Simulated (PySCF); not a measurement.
# C6H11NO3 at 2 levels of theory: results, times and hardware

C6H11NO3 (SMILES CNC(=O)CCC(=O)OC) has 21 atoms, and is taken here as neutral and with spin multiplicity 1. An NMR calculation at the PBE0/pcSseg-1 level (225 basis functions) finished in 38 s in PySCF, on 1 thread of an Arm Neoverse V1. Every run below took under a minute.

Neighbour distances include: C–O 1.21 to 1.42 Å, C–N 1.36 to 1.44 Å, C–C 1.51 to 1.52 Å, N–H 1.02 Å. NMR calculation, computed with PySCF 2.14.0 (with in-house routines). Settings: pcSseg-1 (225 functions); density fitting. PBE0 took 38 s on 1 thread of an Arm Neoverse V1. Result: mean C shielding 101.6 ppm, mean H shielding 28.11 ppm, HOMO–LUMO gap 6.91 eV.

The geometry is the same as above. Single point, computed with PySCF 2.14.0 (with in-house routines). Settings: ma-def2-SVP (235 functions); density fitting. BHandHLYP took 20 s on 1 thread of an Arm Neoverse V1. Result: energy −515.05917 hartree, HOMO–LUMO gap 8.92 eV, dipole 4.35 D.

Each time is the wall time of a single run on a host shared with other jobs, which makes it rough. The results hold for the settings shown, and need not be converged.
